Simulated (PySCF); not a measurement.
# SiAsH6Cl: results and run times by method

SiAsH6Cl (SMILES [AsH3].[SiH3]Cl) has 9 atoms, and is taken here as neutral and with spin multiplicity 1. An NMR calculation at the PBE0/pcSseg-2 level (233 basis functions) took 30 s in PySCF, on 1 thread of an Arm Neoverse V2. Every run below took under a minute.

Neighbour distances: Si–Cl 2.08 Å, As–H 1.52 to 1.53 Å, Si–H 1.49 Å. No bond of normal length joins SiH3Cl and AsH3, which come within 3.03 Å. TDDFT calculation with polarisability, run with PySCF 2.14.0 (with in-house routines). Settings: def2-SVPD (137 functions); density fitting. CAM-B3LYP (6 singlets and 2 triplets) took 15 s on 1 thread of an Arm Neoverse V2. Result: lowest singlet excitation 6.77 eV, HOMO–LUMO gap 9.70 eV.

The geometry is the same as above. NMR calculation with field gradients, computed with PySCF 2.14.0 (with in-house routines). Settings: pcSseg-2 (233 functions); density fitting. PBE0 took 30 s on 1 thread of an Arm Neoverse V2. Result: mean H shielding 27.57 ppm, HOMO–LUMO gap 7.52 eV.

Times are wall-clock times, each measured once on a shared host, where other jobs can slow it. Results belong to these settings; their convergence is not shown here.
